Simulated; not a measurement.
The cost of calculations on CH3BeBrSi

CH3BeBrSi has 7 atoms, and is taken here as neutral and with spin multiplicity 1. A run at the r²SCAN-D4/def2-SVP level (88 basis functions) finished in 1.5 s, on 2 threads of an Arm Neoverse V1. Every run below took under ten seconds.

Neighbour distances include: C–Br 1.97 Å, Be–Br 2.19 Å, Si–C 1.77 Å, Be–Si 2.16 Å. No bond of normal length joins CHBeBrSi, H and H, which come within 0.82 Å. Single points, computed with an electronic-structure code. Each run used 2 threads of an Arm Neoverse V1.

Method     Basis                    Energy (hartree)  Wall time  Notes
r²SCAN-D4  def2-SVP (88 functions)  −2917.61957       1.5 s      no search from other starts
HF         STO-3G (40 functions)    −2883.63613       0.26 s

No cost ratio is given, since the runs differ in settings.

The r²SCAN-D4/def2-SVP run was launched with:
    dft run input.yaml --threads 2 --pin off --max-ram 4350MiB --events-out events.jsonl --progress --plain --runs-dir runs

Times are wall-clock times, each measured once on a shared host, where other jobs can slow it. The program was a development build of December 2026, and later builds may differ in speed. Unless noted, its times include a search for a lower state from other starts. The results hold for the settings shown, and need not be converged.
